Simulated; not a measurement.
# The cost of calculations on C4H5FN2

C4H5FN2 (SMILES Cc1[nH]cnc1F) has 12 atoms, and is taken here as neutral and with spin multiplicity 1. A run at the CCSD(T)/def2-SVP level (123 basis functions) needed 29 s, on 2 threads of an Arm Neoverse V1. Every run below took under a minute.

Neighbour distances include: C–F 1.32 Å, C–N 1.31 to 1.38 Å, C–C 1.38 to 1.48 Å, N–H 1.01 Å. Single points, computed with an electronic-structure code. Each run used 2 threads of an Arm Neoverse V1.

| Method | Basis | Energy (hartree) | Correlation energy (hartree) | Wall time | Notes |
| --- | --- | --- | --- | --- | --- |
| MP2 | def2-TZVPP (287 functions) | −364.14085 | −1.29078 | 11 s | 7 frozen orbitals |
| CCSD(T) | def2-SVP (123 functions) | −363.54021 | −1.10946 | 29 s | 7 frozen orbitals |

No cost ratio is given, since the runs differ in settings.

Another geometry was used too. Neighbour distances include: C–F 1.33 Å, C–N 1.30 to 1.37 Å, C–C 1.37 to 1.48 Å, N–H 1.01 Å. Single point, run with an electronic-structure code. Settings: def2-SVP (123 functions); no search from other starts. r²SCAN-D4 took 2.5 s on 2 threads of an Arm Neoverse V1. Result: energy −364.31415 hartree, HOMO–LUMO gap 5.27 eV.

The CCSD(T)/def2-SVP run was launched with `dft run input.yaml --threads 2 --pin off --max-ram 5220MiB --events-out events.jsonl --progress --plain --runs-dir runs`.

Each time is the wall time of a single run on a host shared with other jobs, which makes it rough. The program was a development build of December 2026, and later builds may differ in speed. Unless noted, its times include a search for a lower state from other starts. The results hold for the settings shown, and need not be converged.
